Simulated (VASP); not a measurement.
The cost of calculations on S

The system is a crystal of composition S. A run at the r²SCAN level (2 atoms, 12×12×12 k mesh) needed 88 s in VASP, with 1 MPI rank on an Intel Xeon Platinum 8375C (Ice Lake).

Cell: 2 atoms, space group Fd-3m, edges of 4.096 Å, angles of 60°, 24.29 Å³ per atom. Single points, computed with VASP 6.6.1. Settings: plane waves to 520 eV with PAW (S); a 12×12×12 k mesh; no spin polarisation.

Method  Gap (eV)  Pressure (GPa)  Wall time  Hardware
PBE     none      −0.1            56 s       1 MPI rank, AMD EPYC 7R13 (Zen 3)
PBEsol  none      −2.5            42 s       1 MPI rank, AMD EPYC 7R13 (Zen 3)
r²SCAN  none      −0.9            88 s       1 MPI rank, Intel Xeon Platinum 8375C (Ice Lake)

No ratio to PBE is drawn for r²SCAN, since the runs differ in hardware and settings. The time of r²SCAN includes a first step with PBE, which took 17 s.

Starting cell: 2 atoms, space group Fd-3m, edges of 4.087 Å, angles of 60°, 24.14 Å³ per atom. Relaxation of cell and atoms, run with VASP 6.6.1. Settings: plane waves to 550 eV with PAW (S); a 7×7×7 k mesh; no spin polarisation. r²SCAN took 84 s with 1 MPI rank on an Intel Xeon Platinum 8481C (Sapphire Rapids). Result: relaxed volume 23.82 Å³/atom, no gap.

The time of r²SCAN includes a first relaxation with PBE, which took 8.9 s.

Each step of the r²SCAN (single point) run was launched with:
    mpirun -np 1 vasp_std > vasp.out

Times are wall-clock times, each measured once on a host shared with other jobs, which makes it rough. The results hold for the settings shown, and need not be converged.
